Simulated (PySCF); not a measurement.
# The cost of calculations on C7H5ClFO2

C7H5ClFO2 (SMILES CC1(F)C=C([O-])C(Cl)=CC1=O) has 16 atoms, and is taken here with a charge of −1 and with spin multiplicity 1. An NMR calculation at the PBE0/pcSseg-1 level (219 basis functions) needed 35 s in PySCF, on 1 thread of an Arm Neoverse V2. Every run below took under a minute.

Neighbour distances include: C–Cl 1.73 Å, C–F 1.50 Å, C–O 1.22 to 1.25 Å, C–C 1.34 to 1.53 Å. NMR calculation, computed with PySCF 2.14.0 (with in-house routines). Settings: pcSseg-1 (219 functions); density fitting. PBE0 took 35 s on 1 thread of an Arm Neoverse V2. Result: mean C shielding 59.2 ppm, mean H shielding 28.70 ppm, HOMO–LUMO gap 2.88 eV.

The geometry is the same as above. Single point, computed with PySCF 2.14.0 (with in-house routines). Settings: ma-def2-SVP (227 functions); density fitting. ωB97X-D3(BJ) took 25 s on 1 thread of an Arm Neoverse V2. Result: energy −979.94007 hartree, HOMO–LUMO gap 7.10 eV.

Times are wall-clock times, each measured once on a host shared with other jobs, which makes it rough. Results belong to these settings; their convergence is not shown here.
